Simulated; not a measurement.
# Ti3Si5: results and run times by method

Ti3Si5 has 8 atoms, and is taken here with a charge of −1 and with spin multiplicity 2. A run at the PBE0-D4/def2-TZVP level (320 basis functions) finished in 2.4 min, on 4 threads of an Arm Neoverse V1. Every run below took under five minutes.

Neighbour distances: Ti–Ti 2.23 to 2.65 Å, Ti–Si 2.44 to 2.73 Å, Si–Si 2.31 to 2.52 Å. Single points, run with an electronic-structure code. Settings: def2-TZVP (320 functions); unrestricted; no search from other starts. Each one ran with 4 threads of an Arm Neoverse V1.
- PBE-D4 (started from an earlier run): 90 s; energy −3994.59759 hartree
- r²SCAN-D4 (started from an earlier run): 3.3 min; energy −3995.70235 hartree
- PBE0-D4: 2.4 min; energy −3994.68322 hartree

No ratio to PBE-D4 is drawn for r²SCAN-D4 or PBE0-D4, because of different settings or a start from an earlier run. The highest filled level lies above zero in at least one run, where the extra charge is then held only by the finite basis. ⟨S²⟩ of the unrestricted determinant reaches 1.87, against 0.75 for a pure spin state.

The PBE0-D4 run was launched with `dft run in.yaml --threads 4 --pin off --events-out ev --progress --plain --max-ram 6963MiB`.

Each time is the wall time of a single run on a host shared with other jobs, which makes it rough. The times of the program are those of a development build of December 2026. The results hold for the settings shown, and need not be converged.
